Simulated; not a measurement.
# How long does r²SCAN take for BaSnS3?

The system is a crystal of composition BaSnS3. A relaxation of cell and atoms at the r²SCAN+rVV10 level (5 atoms, 6×6×6 k mesh) needed 25 s, on 2 threads of an AMD EPYC 7R13 (Zen 3).

Starting cell: 5 atoms, space group Pm-3m, edges of 5.012 Å, angles of 90°, 25.19 Å³ per atom. Relaxation of cell and atoms, computed with an electronic-structure code. Settings: plane waves to 500 eV with PAW; a 6×6×6 k mesh; no spin polarisation. r²SCAN+rVV10 took 25 s on 2 threads of an AMD EPYC 7R13 (Zen 3). Result: relaxed volume 25.34 Å³/atom, no gap.

Starting cell: 20 atoms, space group P1, edges of 7.131, 7.049 and 9.959 Å, angles of 90.5°, 90.2° and 90°, 25.03 Å³ per atom. Relaxation of cell and atoms, computed with an electronic-structure code. Settings: plane waves to 420 eV with PAW; a 4×4×2 k mesh; no spin polarisation. PBEsol took 3.2 min on one NVIDIA H100 GPU and 2 threads of an AMD EPYC 7R13 (Zen 3). Result: relaxed volume 24.66 Å³/atom, gap 0.79 eV.

The r²SCAN+rVV10 run was launched with `dft run input.yaml --threads 2 --pin off --max-ram 29491MiB --backend cpu --events-out ev --progress --plain --runs-dir out`.

Each time is the wall time of a single run on a host shared with other jobs, which makes it rough. Other jobs may have used the GPU too. The program was a development build of December 2026, and later builds may differ in speed. Gaps are read on the k mesh, which can miss the band edges. Results belong to these settings; their convergence is not shown here.
